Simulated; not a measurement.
# The cost of calculations on C48H38

C48H38 has 86 atoms, and is taken here with a charge of +1 and with spin multiplicity 2. A run at the PBE0-D4/def2-SVP level (862 basis functions) needed 19 s, on one NVIDIA H100 GPU and 4 threads of an AMD EPYC 7R13 (Zen 3). Every run below took under a minute.

Neighbour distances: C–C 1.35 to 1.47 Å, C–H 1.10 Å. Single points, computed with an electronic-structure code. Settings: def2-SVP (862 functions); unrestricted; no search from other starts; density fitting. Hardware for each run: one NVIDIA H100 GPU and 4 threads of an AMD EPYC 7R13 (Zen 3).

| Method | Energy (hartree) | Wall time | Notes |
| --- | --- | --- | --- |
| PBE-D4 | −1848.16517 | 11 s | started from an earlier run |
| PBE0-D4 | −1848.31391 | 19 s |  |

No ratio is drawn from the two times, since the runs differ in settings.

The PBE0-D4 run was launched with `dft run in.yaml --threads 4 --pin off --events-out ev --progress --plain --max-ram 66560MiB --backend cuda --devices 0, --max-vram 37GiB`.

Times are wall-clock times, each measured once on a host shared with other jobs, which makes it rough. Other jobs may have used the GPU too. The times of the program are those of a development build of December 2026. Results belong to these settings; their convergence is not shown here.
